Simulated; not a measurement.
# How long does CCSD(T) take for Pd2S?

Pd2S has 3 atoms, and is taken here with a charge of +1 and with spin multiplicity 4, which need not be its ground state. A run at the CCSD(T)/def2-TZVP level (117 basis functions) needed 37 s, on 4 threads of an Arm Neoverse V1, building on an earlier run. Every run below took under a minute.

Neighbour distances: Pd–S 2.16 Å. Single points, run with an electronic-structure code. Settings: def2-TZVP (117 functions); unrestricted; core potential; started from an earlier run. Each one ran with 4 threads of an Arm Neoverse V1.

| Method | Energy (hartree) | Correlation energy (hartree) | Wall time | Notes |
| --- | --- | --- | --- | --- |
| PBE-D4 | −653.65236 | – | 2.1 s | no search from other starts |
| revPBE-D4 | −653.84341 | – | 2.0 s | no search from other starts |
| r²SCAN-D4 | −653.82818 | – | 5.0 s | no search from other starts |
| PBE0-D4 | −653.60444 | – | 6.0 s |  |
| r²SCAN0-D4 | −653.71750 | – | 14 s | no search from other starts |
| ωB97X-V | −653.61470 | – | 23 s | no search from other starts |
| B2PLYP | −653.33231 | – | 6.0 s | 5 frozen orbitals; no search from other starts |
| RPA@PBE | −652.85125 | −1.56433 | 3.3 s | 5 frozen orbitals; no search from other starts |
| CCSD(T) | −652.48777 | −1.05089 | 37 s | 5 frozen orbitals; no search from other starts |

No ratio to PBE-D4 is drawn for the higher levels, because of different settings or a start from an earlier run. The T1 diagnostic reaches 0.047, so coupled cluster is less dependable here than usual.

The CCSD(T) run was launched with `dft run in.yaml --threads 4 --pin off --events-out ev --progress --plain --max-ram 3916MiB`.

Each time is the wall time of a single run on a host shared with other jobs, which makes it rough. The program was a development build of December 2026, and later builds may differ in speed. Unless noted, its times include a search for a lower state from other starts. Results belong to these settings; their convergence is not shown here.
